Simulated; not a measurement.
# How long does r²SCAN take for CH4AlNSn?

CH4AlNSn has 8 atoms, and is taken here as neutral and with spin multiplicity 1. A run at the r²SCAN-D4/def2-SVP level (92 basis functions) took 6.0 s, on 1 thread of an AMD EPYC (Zen 3). Every run below took under ten seconds.

Neighbour distances include: Sn–N 2.60 Å, Sn–C 2.21 Å, Al–N 1.78 Å, C–N 1.26 Å. Single points, computed with an electronic-structure code. Each run used 1 thread of an AMD EPYC (Zen 3).

| Method | Basis | Energy (hartree) | Wall time | Notes |
| --- | --- | --- | --- | --- |
| r²SCAN-D4 | def2-SVP (92 functions) | −551.77958 | 6.0 s | no search from other starts; core potential |
| HF | STO-3G (50 functions) | −6295.67330 | 1.9 s |  |

No cost ratio is given, since the runs differ in settings.

The r²SCAN-D4/def2-SVP run was launched with `dft run input.yaml --threads 1 --pin off --max-ram 2610MiB --events-out events.jsonl --progress --plain --runs-dir runs`.

Each time is the wall time of a single run on a shared host, where other jobs can slow it. The times of the program are those of a development build of December 2026. Unless noted, its times include a search for a lower state from other starts. The results hold for the settings shown, and need not be converged.
